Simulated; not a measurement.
# What HF and r²SCAN cost for CH5BeFSi

CH5BeFSi (SMILES [CH3][BeH-][SiH+]F) has 9 atoms, and is taken here as neutral and with spin multiplicity 1. A run at the r²SCAN-D4/def2-SVP level (80 basis functions) finished in 2.4 s, on 1 thread of an Arm Neoverse V1. Every run below took under ten seconds.

Neighbour distances include: Si–F 1.61 Å, Be–Si 2.17 Å, Be–C 1.80 Å, Si–H 1.48 Å. Single points, run with an electronic-structure code. Each one ran with 1 thread of an Arm Neoverse V1.
- r²SCAN-D4 (def2-SVP, 80 functions; no search from other starts): 2.4 s; energy −444.83284 hartree
- HF (STO-3G, 29 functions): 0.16 s; energy −438.34948 hartree

No ratio is drawn from the two times, since the runs differ in settings.

The r²SCAN-D4/def2-SVP run was launched with `dft run input.yaml --threads 1 --pin off --max-ram 2610MiB --events-out events.jsonl --progress --plain --runs-dir runs`.

Times are wall-clock times, each measured once on a host shared with other jobs, which makes it rough. The program was a development build of December 2026, and later builds may differ in speed. Unless noted, its times include a search for a lower state from other starts. The results hold for the settings shown, and need not be converged.
